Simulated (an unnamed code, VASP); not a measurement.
# AlSi15C15 at 3 levels of theory: results, times and hardware

The system is a supercell of composition AlSi15C15. A run at the PBE0 level (31 atoms, 1×1×1 k mesh) needed 94 s in VASP, on one NVIDIA H100 GPU and 1 MPI rank on an AMD EPYC 7R13 (Zen 3).

Cell: 31 atoms, edges of 6.188, 6.188 and 10.129 Å, angles of 90°, 90° and 120°, 10.83 Å³ per atom. Single points with forces, stress and populations, run with VASP 6.6.1. Settings: plane waves to 520 eV with PAW (Al, C, Si); a 1×1×1 k mesh; spin-polarised; total moment held.

| Method | Pressure (GPa) | Largest force (eV/Å) | Net moment (μB) | Wall time | Hardware | Notes |
| --- | --- | --- | --- | --- | --- | --- |
| PBE | 5.5 | 0.023 | 1.00 | 2.2 min | 1 MPI rank, Intel Xeon Platinum 8481C (Sapphire Rapids) | also fields on a grid |
| PBE0 | 0.4 | 0.242 | 1.00 | 94 s | 1 × NVIDIA H100 + 1 MPI rank, AMD EPYC 7R13 (Zen 3) | PRECFOCK = Fast |

No ratio is drawn from the two times, since the runs differ in hardware and settings. The time of PBE0 includes a first step with PBE, which took 40 s. A busy host probably lengthened the run of PBE0.

Cell: 31 atoms, edges of 6.188, 6.188 and 10.129 Å, angles of 90°, 90° and 120°, 10.83 Å³ per atom. Its atoms' positions may differ from those above. Single points with forces, run with the unnamed code. Settings: a 1×1×1 shifted k mesh; spin-polarised; total moment held. Hardware for each run: 8 threads of an Arm Neoverse V2.

| Method | Basis | Gap (eV) | Largest force (eV/Å) | Net moment (μB) |
| --- | --- | --- | --- | --- |
| PBE | PAW (an earlier set), 550 eV | 0.62 | 0.013 | 1.00 |
| r²SCAN | PAW (an earlier set), 500 eV | 1.06 | 0.206 | 1.00 |

Each step of the PBE0 run was launched with `mpirun -np 1 vasp_gam > vasp.out`.

Times are wall-clock times, each measured once on a shared host, where other jobs can slow it. Other jobs may have used the GPU too. The unnamed code was a development build of December 2026. Gaps lie between the cell's highest filled and lowest empty level on the k mesh. The 1×1×1 mesh is coarse, and a denser one would cost more. Results belong to these settings; their convergence is not shown here.
